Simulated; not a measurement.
# How long does CCSD(T) take for GeSiH3O?

GeSiH3O (SMILES O[SiH]=[GeH+]) has 6 atoms, and is taken here with a charge of +1 and with spin multiplicity 1. A run at the CCSD(T)/def2-TZVPP level (163 basis functions) finished in 2.7 min, on 1 thread of an AMD EPYC (Zen 3). Every run below took under five minutes.

Neighbour distances include: Ge–Si 2.49 Å, Si–O 1.60 Å, Ge–H 1.61 Å, Si–H 1.48 Å. Single points, run with an electronic-structure code. Each one ran with 1 thread of an AMD EPYC (Zen 3).
- r²SCAN-D4 (def2-SVP, 79 functions; no search from other starts): 5.4 s; energy −2442.73795 hartree, HOMO–LUMO gap 3.01 eV
- HF (STO-3G, 35 functions): 0.94 s; energy −2412.70600 hartree

No cost ratio is given, since the runs differ in settings.

Another geometry was used too. Neighbour distances include: Ge–Si 2.54 Å, Si–O 1.62 Å, Ge–H 1.61 Å, Si–H 1.49 Å. Single point, computed with an electronic-structure code. Settings: def2-TZVPP (163 functions). CCSD(T) (15 frozen orbitals) took 2.7 min on 1 thread of an AMD EPYC (Zen 3). Result: energy −2441.30446 hartree, correlation energy −0.60579 hartree.

The CCSD(T)/def2-TZVPP run was launched with `dft run input.yaml --threads 1 --pin off --max-ram 2610MiB --events-out events.jsonl --progress --plain --runs-dir runs`.

Each time is the wall time of a single run on a shared host, where other jobs can slow it. The times of the program are those of a development build of December 2026. Unless noted, its times include a search for a lower state from other starts. The results hold for the settings shown, and need not be converged.
